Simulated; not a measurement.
# BSi2H4 at 2 levels of theory: results, times and hardware

BSi2H4 (SMILES B=[SiH][SiH2]) has 7 atoms, and is taken here as neutral and with spin multiplicity 2. A geometry optimisation at the PBE0-D4/def2-TZVP level (129 basis functions) took 1.7 min, on 2 threads of an Arm Neoverse V2. Every run below took under five minutes.

Neighbour distances at the start: Si–Si 2.27 Å, B–Si 1.84 Å, Si–H 1.48 to 1.49 Å, B–H 1.16 Å. Geometry optimisations, computed with an electronic-structure code. Settings: unrestricted.

| Method | Basis | Energy (hartree) | Dipole (D) | Wall time | Hardware |
| --- | --- | --- | --- | --- | --- |
| PBE | def2-SVP (70 functions) | −605.56824 | 0.55 | 2.4 min | 1 thread, Intel Xeon at 2.5 GHz (Skylake/Cascade Lake) |
| PBE0-D4 | def2-TZVP (129 functions) | −605.86382 | 0.82 | 1.7 min | 2 threads, Arm Neoverse V2 |

No cost ratio is given, since the runs differ in hardware and settings.

The PBE0-D4/def2-TZVP run was launched with `dft run in.yaml --threads 2 --pin off --events-out ev --progress --plain --max-ram 4352MiB`.

Each time is the wall time of a single run on a host shared with other jobs, which makes it rough. The times of the program are those of a development build of December 2026. Unless noted, its times include a search for a lower state from other starts. Results belong to these settings; their convergence is not shown here.
